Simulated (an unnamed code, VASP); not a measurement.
# The cost of calculations on BeZn3Te4

The system is a crystal of composition BeZn3Te4. A run at the HSE06 level (8 atoms, 6×6×2 k mesh) needed 9.3 min in the unnamed code, on 4 threads of an Arm Neoverse N1.

Cell: 8 atoms, space group P3m1, edges of 4.233, 4.233 and 13.981 Å, angles of 90°, 90° and 120°, 27.12 Å³ per atom. Single points with forces, stress and bands on a path, computed with the unnamed code. Settings: no spin polarisation. Each run used 4 threads of an Arm Neoverse N1.

| Method | Basis | k mesh | Gap (eV) | Pressure (GPa) | Largest force (eV/Å) | Wall time | Notes |
| --- | --- | --- | --- | --- | --- | --- | --- |
| PBE | PAW, 420 eV | 12×12×2 | 1.55 | 1.2 | 0.136 | 51 s |  |
| r²SCAN | PAW, 500 eV | 12×12×2 | 2.09 | 0.0 | 0.006 | 60 s |  |
| HSE06 | PAW, 420 eV | 6×6×2 | 2.53 | 0.4 | 0.137 | 9.3 min | also fields on a grid |
| PBE0 | PAW, 420 eV | 6×6×2 | 3.15 | 0.3 | 0.121 | 9.2 min |  |

No ratio to PBE is drawn for r²SCAN, HSE06 or PBE0, since the runs differ in settings.

Starting cell: 8 atoms, space group P3m1, edges of 4.269, 4.269 and 14.089 Å, angles of 90°, 90° and 120°, 27.79 Å³ per atom. Relaxation of cell and atoms, run with VASP 6.6.1. Settings: plane waves to 660 eV with PAW (Be, Te, Zn); a 6×6×2 k mesh; no spin polarisation; r²SCAN. Result: relaxed volume 27.13 Å³/atom, gap 2.09 eV.

The HSE06 run was launched with `dft run input.yaml --threads 4 --pin off --max-ram 5529MiB --backend cpu --events-out ev --progress --plain --runs-dir out`.

Times are wall-clock times, each measured once on a shared host, where other jobs can slow it. The unnamed code was a development build of December 2026, and later builds may differ in speed. Gaps are read on the k mesh, which can miss the band edges. Results belong to these settings; their convergence is not shown here.
